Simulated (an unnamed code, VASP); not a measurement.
# Mg7CdTe8 at 2 levels of theory: results, times and hardware

The system is a periodic cell of composition Mg7CdTe8. A run at the HSE06 level (96 atoms, 1×1×1 shifted k mesh) finished in 25 min in VASP, with 8 MPI ranks on an Intel Xeon Platinum 8259CL (Cascade Lake).

Cell: 96 atoms, space group P1, edges of 13.679, 15.809 and 14.865 Å, angles of 90°, 33.49 Å³ per atom. Single points with forces and stress, run with VASP 6.6.1. Settings: a 1×1×1 shifted k mesh; no spin polarisation; symmetry off.

| Method | Basis | Gap (eV) | Pressure (GPa) | Largest force (eV/Å) | Wall time | Hardware | Notes |
| --- | --- | --- | --- | --- | --- | --- | --- |
| PBEsol | PAW (Cd, Mg, Te), 500 eV | 2.74 | 0.0 | 0.029 | 6.2 min | 4 MPI ranks, Intel Xeon Platinum 8488C (Sapphire Rapids) |  |
| HSE06 | PAW (Cd, Mg, Te), 400 eV | 3.63 | 0.4 | 0.161 | 25 min | 8 MPI ranks, Intel Xeon Platinum 8259CL (Cascade Lake) | PRECFOCK = Fast; also fields on a grid |

No ratio is drawn from the two times, since the runs differ in hardware and settings. The time of HSE06 includes a first step with PBE, which took 3.1 min.

The cell is the same as above. Single point with forces, populations and analysis of states, computed with the unnamed code. Settings: plane waves to 420 eV with PAW; a 1×1×1 shifted k mesh; no spin polarisation; symmetry off. HSE06 result: gap 3.70 eV, largest force 0.131 eV/Å.

Each step of the HSE06 (VASP) run was launched with `mpirun -np 8 vasp_std > vasp.out`.

Each time is the wall time of a single run on a shared host, where other jobs can slow it. Gaps are read on the k mesh, which can miss the band edges. Results belong to these settings; their convergence is not shown here.
